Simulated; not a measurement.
# How long does CCSD(T) take for AlS?

AlS has 2 atoms, and is taken here with a charge of +1 and with spin multiplicity 3, which need not be its ground state. A run at the CCSD(T)/def2-QZVPP level (140 basis functions) finished in 9.0 s, on 4 threads of an Arm Neoverse V1. Every run below took under ten seconds.

Neighbour distances: Al–S 2.03 Å. Single points, run with an electronic-structure code.

| Method | Basis | Energy (hartree) | Correlation energy (hartree) | Wall time | Hardware | Notes |
| --- | --- | --- | --- | --- | --- | --- |
| PBE | cc-pVDZ (36 functions) | −639.96469 | – | 1.3 s | 1 thread, AMD EPYC 7R13 (Zen 3) | unrestricted |
| r²SCAN | cc-pVDZ (36 functions) | −640.21768 | – | 2.0 s | 1 thread, AMD EPYC 7R13 (Zen 3) | unrestricted; also forces |
| HF | cc-pVDZ (36 functions) | −639.16526 | – | 0.27 s | 1 thread, AMD EPYC 7R13 (Zen 3) | unrestricted |
| B3LYP | cc-pVDZ (36 functions) | −640.30914 | – | 0.84 s | 1 thread, AMD EPYC 7R13 (Zen 3) | unrestricted |
| PBE0 | cc-pVDZ (36 functions) | −640.02086 | – | 0.87 s | 1 thread, AMD EPYC 7R13 (Zen 3) | unrestricted; also forces |
| r²SCAN0 | cc-pVDZ (36 functions) | −640.21175 | – | 1.6 s | 1 thread, AMD EPYC 7R13 (Zen 3) | unrestricted |
| B2PLYP | cc-pVDZ (36 functions) | −640.02240 | – | 1.2 s | 1 thread, AMD EPYC 7R13 (Zen 3) | 10 frozen orbitals; unrestricted |
| MP2 | 6-31G (26 functions) | −639.13156 | −0.04827 | 0.24 s | 1 thread, AMD EPYC 9B14 | 10 frozen orbitals; unrestricted; no search from other starts; also forces |
| RPA@PBE | cc-pVDZ (36 functions) | −639.39832 | −0.24907 | 1.9 s | 1 thread, AMD EPYC 7R13 (Zen 3) | 10 frozen orbitals; unrestricted |
| CCSD(T) | cc-pVDZ (36 functions) | −639.31666 | −0.15139 | 1.5 s | 1 thread, AMD EPYC 7R13 (Zen 3) | 10 frozen orbitals; unrestricted; also forces |
| CCSD(T) | def2-QZVPP (140 functions) | −639.41287 | −0.21395 | 9.0 s | 4 threads, Arm Neoverse V1 | 10 frozen orbitals; unrestricted |
| CCSDT(Q) | cc-pVDZ (36 functions) | −639.31805 | −0.15278 | 4.3 s | 1 thread, AMD EPYC 7R13 (Zen 3) | 10 frozen orbitals; unrestricted |
| CCSDTQ | cc-pVDZ (36 functions) | −639.31803 | −0.15276 | 6.5 s | 1 × NVIDIA H100 + 5 threads, AMD EPYC 7R13 (Zen 3) | 10 frozen orbitals; unrestricted |
| full CI | cc-pVDZ (36 functions) | −639.31800 | – | 4.8 s | 1 × NVIDIA H100 + 5 threads, AMD EPYC 7R13 (Zen 3) | 10 frozen orbitals; restricted open-shell |

No ratio to PBE/cc-pVDZ is drawn for the higher levels, because of different hardware or settings or searches for a lower state. CCSDTQ/cc-pVDZ lies 1.37 millihartree below CCSD(T)/cc-pVDZ.

The CCSD(T)/def2-QZVPP run was launched with `dft run in.yaml --threads 4 --pin off --events-out ev --progress --plain --max-ram 9574MiB`.

Each time is the wall time of a single run on a host shared with other jobs, which makes it rough. The times of the program are those of a development build of December 2026. Unless noted, its times include a search for a lower state from other starts. Results belong to these settings; their convergence is not shown here.
